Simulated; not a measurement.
# The cost of calculations on C4H6AlClO2

C4H6AlClO2 has 14 atoms, and is taken here with a charge of −1 and with spin multiplicity 2. A run at the ωB97/cc-pVTZ-DK level (332 basis functions) finished in 18 s, on one NVIDIA H100 GPU and 2 threads of an AMD EPYC 7R13 (Zen 3). Every run below took under a minute.

Neighbour distances include: Al–Cl 2.12 Å, Al–O 1.83 Å, Al–C 1.93 Å, C–O 1.27 Å. Single point, computed with an electronic-structure code. Settings: cc-pVTZ-DK (332 functions); unrestricted. ωB97 took 18 s on one NVIDIA H100 GPU and 2 threads of an AMD EPYC 7R13 (Zen 3). Result: energy −1011.41528 hartree.

Another geometry was used too. Neighbour distances include: Al–Cl 2.19 Å, Al–O 1.78 to 2.21 Å, Al–C 1.77 Å, C–O 0.78 to 1.22 Å. The geometry need not be a minimum. Single point with forces, run with an electronic-structure code. Settings: def2-mTZVP (186 functions); unrestricted. ωB97X-V took 56 s on 2 threads of an AMD EPYC 7R13 (Zen 3). Result: energy −1008.03992 hartree.

The ωB97/cc-pVTZ-DK run was launched with `dft run in.yaml --threads 2 --pin off --events-out ev --progress --plain --max-ram 32768MiB --backend cuda --devices 0, --max-vram 18GiB`.

Each time is the wall time of a single run on a shared host, where other jobs can slow it. Other jobs may have used the GPU too. The program was a development build of December 2026, and later builds may differ in speed. Unless noted, its times include a search for a lower state from other starts. The results hold for the settings shown, and need not be converged.
